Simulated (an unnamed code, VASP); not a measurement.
# RhSe at 2 levels of theory: results, times and hardware

The system is a crystal of composition RhSe. A relaxation of cell and atoms at the r²SCAN level (4 atoms, 12×12×8 k mesh) took 9.5 min in the unnamed code, on 1 thread of an Arm Neoverse V1.

Starting cell: 4 atoms, space group P6_3/mmc, edges of 3.844, 3.844 and 5.459 Å, angles of 90°, 90° and 120°, 17.46 Å³ per atom. Relaxation of cell and atoms, computed with the unnamed code. Further output: populations. Settings: plane waves to 500 eV with PAW; a 12×12×8 k mesh; spin-polarised. r²SCAN took 9.5 min on 1 thread of an Arm Neoverse V1. Result: relaxed volume 16.94 Å³/atom, no gap.

Another cell: 4 atoms, space group P6_3/mmc, edges of 3.710, 3.710 and 5.551 Å, angles of 90°, 90° and 120°, 16.54 Å³ per atom. Single point with forces and stress, computed with VASP 6.6.1. Settings: plane waves to 500 eV with PAW (Rh_pv, Se); a 12×12×8 k mesh; no spin polarisation; PBEsol. Result: no gap, pressure 0.2 GPa.

The r²SCAN run was launched with `dft run input.yaml --threads 1 --pin off --max-ram 2560MiB --backend cpu --events-out ev --progress --plain --runs-dir out`.

Times are wall-clock times, each measured once on a host shared with other jobs, which makes it rough. The unnamed code was a development build of December 2026, and later builds may differ in speed. With spin, its times can include a search for a lower state. Some runs may not have reached the lowest state. Results belong to these settings; their convergence is not shown here.
